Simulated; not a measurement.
C8H11N5: results and run times by method

C8H11N5 has 24 atoms, and is taken here with a charge of +1 and with spin multiplicity 2. A run at the PBE0-D4/def2-TZVP level (469 basis functions) took 55 s, on 4 threads of an Arm Neoverse V1.

Neighbour distances: C–N 1.19 to 1.47 Å, C–C 1.37 to 1.53 Å, C–H 1.09 to 1.11 Å. No bond of normal length joins C6H11N2 and C2N3, which come within 2.34 Å. Single points, run with an electronic-structure code. Settings: def2-TZVP (469 functions); unrestricted; no search from other starts. Hardware for each run: 4 threads of an Arm Neoverse V1.

Method   Energy (hartree)  Wall time  Notes
PBE-D4   −584.42546        22 s       started from an earlier run
HF       −581.50051        54 s       started from an earlier run
PBE0-D4  −584.43699        55 s

No ratio to PBE-D4 is drawn for PBE0-D4, since the runs differ in settings. ⟨S²⟩ of the unrestricted determinant reaches 1.21, against 0.75 for a pure spin state.

The PBE0-D4 run was launched with:
    dft run in.yaml --threads 4 --pin off --events-out ev --progress --plain --max-ram 6963MiB

Times are wall-clock times, each measured once on a host shared with other jobs, which makes it rough. The times of the program are those of a development build of December 2026. The results hold for the settings shown, and need not be converged.
